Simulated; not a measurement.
# What r²SCAN and HSE06 cost for Ba8Zr5Sn3O24

The system is a periodic cell of composition Ba8Zr5Sn3O24. A run at the HSE06 level (40 atoms, 1×1×1 k mesh) finished in 92 s, on 7 threads of an Arm Neoverse V2. Every run below took under five minutes.

Cell: 40 atoms, space group P1, edges of 8.348 Å, angles of 90°, 14.54 Å³ per atom. Single points with forces, populations and analysis of states, computed with an electronic-structure code. Settings: a 1×1×1 k mesh; no spin polarisation. Each one ran with 7 threads of an Arm Neoverse V2.
- r²SCAN (plane waves to 500 eV with PAW): 10 s; gap 3.22 eV, largest force 3.402 eV/Å
- HSE06 (plane waves to 420 eV with PAW): 92 s; gap 4.21 eV, largest force 3.293 eV/Å

No cost ratio is given, since the runs differ in settings. The forces show that the atoms are well away from equilibrium.

The HSE06 run was launched with `dft run in.yaml --threads 7 --pin off --max-ram 13300MiB --runs-dir r --events-out ev --progress --plain`.

Times are wall-clock times, each measured once on a host shared with other jobs, which makes it rough. The program was a development build of December 2026, and later builds may differ in speed. Gaps are read on the k mesh, which can miss the band edges. The 1×1×1 mesh is coarse, and a denser one would cost more. The results hold for the settings shown, and need not be converged.
